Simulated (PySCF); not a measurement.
C3H7ClGe: results and run times by method

C3H7ClGe (SMILES C=C[CH](Cl)[GeH3]) has 12 atoms, and is taken here as neutral and with spin multiplicity 1. An NMR calculation at the B3LYP/pcSseg-1 level (151 basis functions) finished in 7.6 s in PySCF, on 1 thread of an AMD EPYC 9R45 (Zen 5).

Neighbour distances include: Ge–C 1.98 Å, C–Cl 1.81 Å, C–C 1.33 to 1.49 Å, Ge–H 1.54 Å. NMR calculations, computed with PySCF 2.14.0 (with in-house routines). Settings: pcSseg-1 (151 functions); density fitting. Each run used 1 thread of an AMD EPYC 9R45 (Zen 5).

Method   Mean C shielding (ppm)  Mean H shielding (ppm)  HOMO–LUMO gap (eV)  Wall time
BLYP     66.9                    26.71                   4.86                11 s
PBE      72.4                    26.47                   4.86                11 s
B3LYP    70.7                    26.75                   6.57                7.6 s
PBE0     77.0                    26.57                   7.00                7.5 s
ωB97X-D  77.2                    26.71                   10.61               11 s

At the same numerical settings on the same kind of machine, PBE0 took about 0.67 times as long as PBE. A ratio under one can come from fewer iterations or a quieter host.

Times are wall-clock times, each measured once on a shared host, where other jobs can slow it. The results hold for the settings shown, and need not be converged.
